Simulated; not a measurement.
# How long does PBE0 take for C3H2FO?

C3H2FO (SMILES [O+]#CC=CF) has 7 atoms, and is taken here with a charge of +1 and with spin multiplicity 3, which need not be its ground state. A run at the PBE0/def2-TZVPD level (209 basis functions) finished in 25 s, on 1 thread of an Intel Xeon at 2.5 GHz (Skylake/Cascade Lake). Every run below took under a minute.

Neighbour distances: C–F 1.30 Å, C–O 1.14 Å, C–C 1.38 to 1.39 Å, C–H 1.11 Å. Single point, run with an electronic-structure code. Settings: def2-TZVPD (209 functions); unrestricted. PBE0 took 25 s on 1 thread of an Intel Xeon at 2.5 GHz (Skylake/Cascade Lake). Result: energy −289.92022 hartree.

Another geometry was used too. Neighbour distances: C–F 1.28 Å, C–O 1.12 Å, C–C 1.36 Å, C–H 1.09 Å. Single point, run with an electronic-structure code. Settings: def2-SVP (80 functions); unrestricted; no search from other starts. r²SCAN-D4 took 4.5 s on 1 thread of an Intel Xeon at 2.5 GHz (Skylake/Cascade Lake). Result: energy −289.74373 hartree.

The PBE0/def2-TZVPD run was launched with `dft run input.yaml --threads 1 --pin off --max-ram 2610MiB --events-out events.jsonl --progress --plain --runs-dir runs`.

Times are wall-clock times, each measured once on a shared host, where other jobs can slow it. The program was a development build of December 2026, and later builds may differ in speed. Unless noted, its times include a search for a lower state from other starts. Results belong to these settings; their convergence is not shown here.
